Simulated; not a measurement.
# How long does HSE06 take for NaHf7O16?

The system is a supercell of composition NaHf7O16. A run at the HSE06 level (24 atoms, 1×1×1 shifted k mesh) took 51 s, on 8 threads of an Intel Xeon 6975P-C (Granite Rapids), building on an earlier run. Every run below took under a minute.

Cell: 24 atoms, edges of 7.471, 6.784 and 7.336 Å, angles of 63.8°, 65.7° and 61.7°, 11.83 Å³ per atom. Single points with forces, computed with an electronic-structure code. Settings: a 1×1×1 shifted k mesh; spin-polarised; total moment held. Each run used 8 threads of an Intel Xeon 6975P-C (Granite Rapids).

| Method | Basis | Gap (eV) | Largest force (eV/Å) | Net moment (μB) | Wall time | Notes |
| --- | --- | --- | --- | --- | --- | --- |
| PBE | PAW (an earlier set), 550 eV | 0.29 | 0.010 | 1.00 | 6.4 s |  |
| r²SCAN | PAW (an earlier set), 500 eV | 0.50 | 0.776 | 1.00 | 8.7 s |  |
| HSE06 | PAW (an earlier set), 420 eV | 1.56 | 1.559 | 1.00 | 51 s | started from an earlier run; also populations, field gradients and analysis of states |

No ratio to PBE is drawn for r²SCAN or HSE06, since the runs differ in settings. At one k point in this cell, the results of HSE06 may be off.

The HSE06 run was launched with `dft run input.yaml --threads 8 --pin off --max-ram 18841MiB --backend cpu --events-out ev --progress --plain --runs-dir out`.

Each time is the wall time of a single run on a host shared with other jobs, which makes it rough. The times of the program are those of a development build of December 2026. With spin, its times can include a search for a lower state. Gaps lie between the cell's highest filled and lowest empty level on the k mesh. The 1×1×1 mesh is coarse, and a denser one would cost more. Results belong to these settings; their convergence is not shown here.
